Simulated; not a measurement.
# Au2Sn: results and run times by method

Au2Sn has 3 atoms, and is taken here with a charge of −1 and with spin multiplicity 2. A run at the PBE0-D4/def2-TZVPD level (142 basis functions) took 3.5 s, on 4 threads of an Arm Neoverse V2, building on an earlier run. Every run below took under ten seconds.

Neighbour distances: Au–Sn 2.58 Å. Single points, run with an electronic-structure code. Settings: def2-TZVPD (142 functions); unrestricted; no search from other starts; core potential; started from an earlier run. Each one ran with 4 threads of an Arm Neoverse V2.

| Method | Energy (hartree) | Wall time |
| --- | --- | --- |
| PBE-D4 | −486.02171 | 2.3 s |
| r²SCAN-D4 | −486.12629 | 6.0 s |
| PBE0-D4 | −485.91957 | 3.5 s |

No ratio to PBE-D4 is drawn for r²SCAN-D4 or PBE0-D4, because of a start from an earlier run. The highest filled level lies above zero in at least one run, where the extra charge is then held only by the finite basis.

The PBE0-D4 run was launched with `dft run in.yaml --threads 4 --pin off --events-out ev --progress --plain --max-ram 3916MiB`.

Times are wall-clock times, each measured once on a host shared with other jobs, which makes it rough. The program was a development build of December 2026, and later builds may differ in speed. The results hold for the settings shown, and need not be converged.
